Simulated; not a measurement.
# AlSiH3S: results and run times by method

AlSiH3S has 6 atoms, and is taken here as neutral and with spin multiplicity 1. A run at the CCSD(T)/def2-TZVPP level (168 basis functions) finished in 18 s, on 2 threads of an Arm Neoverse V1. Every run below took under a minute.

Neighbour distances include: Si–S 2.06 Å, Al–S 2.32 Å, Al–Si 2.49 Å, Si–H 1.50 Å. Single points, run with an electronic-structure code. Settings: def2-TZVPP (168 functions). Hardware for each run: 2 threads of an Arm Neoverse V1.

| Method | Energy (hartree) | Correlation energy (hartree) | HOMO–LUMO gap (eV) | Wall time | Notes |
| --- | --- | --- | --- | --- | --- |
| PBE-D4 | −931.49830 | – | – | 2.0 s |  |
| r²SCAN-D4 | −931.87126 | – | – | 4.5 s |  |
| B3LYP-D4 | −932.02332 | – | – | 2.8 s |  |
| PBE0-D4 | −931.57925 | – | 4.26 | 2.7 s |  |
| ωB97M-V | −931.88796 | – | – | 9.5 s |  |
| CCSD(T) | −930.59133 | −0.42945 | – | 18 s | 15 frozen orbitals |

On like hardware and at like settings, r²SCAN-D4 took about 2.3 times as long as PBE-D4, ωB97M-V about 4.9 times and CCSD(T) about 9.2 times.

The CCSD(T) run was launched with `dft run in.yaml --threads 2 --pin off --events-out ev --progress --plain --max-ram 4352MiB`.

Each time is the wall time of a single run on a host shared with other jobs, which makes it rough. The times of the program are those of a development build of December 2026. Unless noted, its times include a search for a lower state from other starts. Results belong to these settings; their convergence is not shown here.
